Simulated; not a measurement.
# What HF and r²SCAN cost for C3H5BrF2

C3H5BrF2 (SMILES FCC(Br)CF) has 11 atoms, and is taken here as neutral and with spin multiplicity 1. A run at the r²SCAN-D4/def2-SVP level (127 basis functions) took 2.6 s, on 2 threads of an Intel Xeon at 2.7 GHz. Every run below took under ten seconds.

Neighbour distances: C–Br 1.96 Å, C–F 1.37 Å, C–C 1.52 Å, C–H 1.09 to 1.10 Å. Single points, run with an electronic-structure code. Each one ran with 2 threads of an Intel Xeon at 2.7 GHz.
- r²SCAN-D4 (def2-SVP, 127 functions; no search from other starts): 2.6 s; energy −2890.44077 hartree
- HF (STO-3G, 48 functions): 0.57 s; energy −2855.86196 hartree

No ratio is drawn from the two times, since the runs differ in settings.

The r²SCAN-D4/def2-SVP run was launched with `dft run input.yaml --threads 2 --pin off --max-ram 4350MiB --events-out events.jsonl --progress --plain --runs-dir runs`.

Each time is the wall time of a single run on a host shared with other jobs, which makes it rough. The program was a development build of December 2026, and later builds may differ in speed. Unless noted, its times include a search for a lower state from other starts. Results belong to these settings; their convergence is not shown here.
